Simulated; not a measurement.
The cost of calculations on C2H5BSi

C2H5BSi has 9 atoms, and is taken here as neutral and with spin multiplicity 1. A run at the CCSD(T)/def2-TZVPP level (205 basis functions) finished in 54 s, on 2 threads of an Arm Neoverse V2. Every run below took under a minute.

Neighbour distances include: Si–C 1.69 to 2.07 Å, B–Si 1.88 Å, B–C 1.48 Å, C–H 1.08 to 1.10 Å. Single points, run with an electronic-structure code. Settings: def2-TZVPP (205 functions). Each one ran with 2 threads of an Arm Neoverse V2.

Method     Energy (hartree)  Correlation energy (hartree)  HOMO–LUMO gap (eV)  Wall time  Notes
PBE-D4     −393.19589        –                             –                   1.9 s
r²SCAN-D4  −393.39473        –                             –                   4.4 s
B3LYP-D4   −393.52545        –                             –                   2.5 s
PBE0-D4    −393.23340        –                             4.83                2.8 s
ωB97M-V    −393.40801        –                             –                   8.5 s
CCSD(T)    −392.78824        −0.62158                      –                   54 s       8 frozen orbitals

At the same numerical settings on the same kind of machine, r²SCAN-D4 took about 2.3 times as long as PBE-D4, ωB97M-V about 4.4 times and CCSD(T) about 28 times.

The CCSD(T) run was launched with:
    dft run in.yaml --threads 2 --pin off --events-out ev --progress --plain --max-ram 4352MiB

Times are wall-clock times, each measured once on a host shared with other jobs, which makes it rough. The program was a development build of December 2026, and later builds may differ in speed. Unless noted, its times include a search for a lower state from other starts. Results belong to these settings; their convergence is not shown here.
